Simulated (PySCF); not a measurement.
# C5H6Cl: results and run times by method

C5H6Cl (SMILES ClCC[c+]1cc1) has 12 atoms, and is taken here with a charge of +1 and with spin multiplicity 1. A TDDFT calculation at the PBE0/def2-SVPD level (175 basis functions) took 17 s in PySCF, on 1 thread of an Arm Neoverse V2.

Neighbour distances: C–Cl 1.80 Å, C–C 1.37 to 1.53 Å, C–H 1.07 to 1.10 Å. TDDFT calculations with polarisability, computed with PySCF 2.14.0 (with in-house routines). Settings: def2-SVPD (175 functions); density fitting. Hardware for each run: 1 thread of an Arm Neoverse V2.
- B97-D (1 singlet and 2 triplets): 16 s; lowest singlet excitation 3.22 eV, HOMO–LUMO gap 3.21 eV
- PBE0 (6 singlets and 2 triplets; also fields on a grid): 17 s; lowest singlet excitation 4.59 eV, HOMO–LUMO gap 5.59 eV

No cost ratio is given, since the runs differ in settings.

Each time is the wall time of a single run on a host shared with other jobs, which makes it rough. The results hold for the settings shown, and need not be converged.
